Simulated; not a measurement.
# Timings for C5BrMnO5: LDA, CCSD(T) and more

C5BrMnO5 (SMILES [O+]#[C][Mn-5]([Br])([C]#[O+])([C]#[O+])([C]#[O+])[C]#[O+]) has 12 atoms, and is taken here as neutral and with spin multiplicity 1. A run at the CCSD(T)/def2-TZVPP level (422 basis functions) took 83 s, on one NVIDIA H100 GPU and 4 threads of an AMD EPYC 7R13 (Zen 3).

Neighbour distances: Mn–Br 2.50 Å, Mn–C 1.80 to 1.86 Å, C–O 1.13 to 1.14 Å. Single points, run with an electronic-structure code. Each one ran with one NVIDIA H100 GPU and 4 threads of an AMD EPYC 7R13 (Zen 3).

| Method | Basis | Energy (hartree) | Correlation energy (hartree) | HOMO–LUMO gap (eV) | Dipole (D) | Wall time | Notes |
| --- | --- | --- | --- | --- | --- | --- | --- |
| LDA | def2-TZVPP (422 functions) | −4281.99630 | – | 2.78 | – | 2.5 s |  |
| BLYP-D4 | def2-TZVPP (422 functions) | −4292.27760 | – | 2.85 | – | 4.1 s |  |
| B97M-V | def2-TZVPP (422 functions) | −4291.36686 | – | 3.50 | – | 6.5 s |  |
| r²SCAN-D4 | def2-TZVPP (422 functions) | −4291.90842 | – | 3.27 | 2.83 | 4.3 s | also forces |
| HSE06-D4 | def2-TZVPP (422 functions) | −4291.01432 | – | 4.36 | – | 6.0 s |  |
| PBE0-D4 | def2-TZVPP (422 functions) | −4291.04293 | – | 5.13 | – | 6.0 s |  |
| r²SCANh-D4 | def2-TZVPP (422 functions) | −4291.82575 | – | 4.13 | – | 4.5 s |  |
| PBE-QIDH | def2-TZVPP (422 functions) | −4290.54201 | – | – | – | 5.5 s | 24 frozen orbitals |
| MP2 | def2-QZVPP (759 functions) | −4289.58111 | −3.44938 | – | – | 27 s | 24 frozen orbitals |
| RPA@PBE | def2-TZVPP (422 functions) | −4290.04403 | −4.27709 | – | – | 6.0 s | 24 frozen orbitals |
| CCSD(T) | def2-TZVPP (422 functions) | −4289.02637 | −2.98800 | – | – | 83 s | 24 frozen orbitals |

No ratio to LDA/def2-TZVPP is drawn for the higher levels, because of different settings or a GPU on a shared host.

The CCSD(T)/def2-TZVPP run was launched with `dft run in.yaml --threads 4 --pin off --events-out ev --progress --plain --max-ram 46080MiB --backend cuda --devices 0, --max-vram 37GiB`.

Times are wall-clock times, each measured once on a shared host, where other jobs can slow it. Other jobs may have used the GPU too. The times of the program are those of a development build of December 2026. Unless noted, its times include a search for a lower state from other starts. Results belong to these settings; their convergence is not shown here.
